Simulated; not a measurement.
# CH9HfN3O: results and run times by method

CH9HfN3O has 15 atoms, and is taken here as neutral and with spin multiplicity 1. A run at the CCSD(T)/def2-SVP level (147 basis functions) needed 2.1 min, on 2 threads of an Arm Neoverse V1. Every run below took under five minutes.

Neighbour distances include: Hf–O 1.94 Å, Hf–N 2.04 to 2.05 Å, C–N 1.44 Å, O–H 0.95 Å. Single points, computed with an electronic-structure code. Settings: core potential. Hardware for each run: 2 threads of an Arm Neoverse V1.

| Method | Basis | Energy (hartree) | Correlation energy (hartree) | HOMO–LUMO gap (eV) | Dipole (D) | Wall time | Notes |
| --- | --- | --- | --- | --- | --- | --- | --- |
| PBE0 | def2-SVPD (210 functions) | −330.67321 | – | 6.32 | 0.58 | 14 s | also forces |
| MP2 | def2-TZVPP (337 functions) | −330.50543 | −1.39838 | – | – | 20 s | 5 frozen orbitals |
| CCSD(T) | def2-SVP (147 functions) | −329.91015 | −1.16147 | – | – | 2.1 min | 5 frozen orbitals |

No ratio to PBE0/def2-SVPD is drawn for MP2/def2-TZVPP or CCSD(T)/def2-SVP, since the runs differ in settings.

The CCSD(T)/def2-SVP run was launched with `dft run input.yaml --threads 2 --pin off --max-ram 6090MiB --events-out events.jsonl --progress --plain --runs-dir runs`.

Each time is the wall time of a single run on a host shared with other jobs, which makes it rough. The program was a development build of December 2026, and later builds may differ in speed. Unless noted, its times include a search for a lower state from other starts. The results hold for the settings shown, and need not be converged.
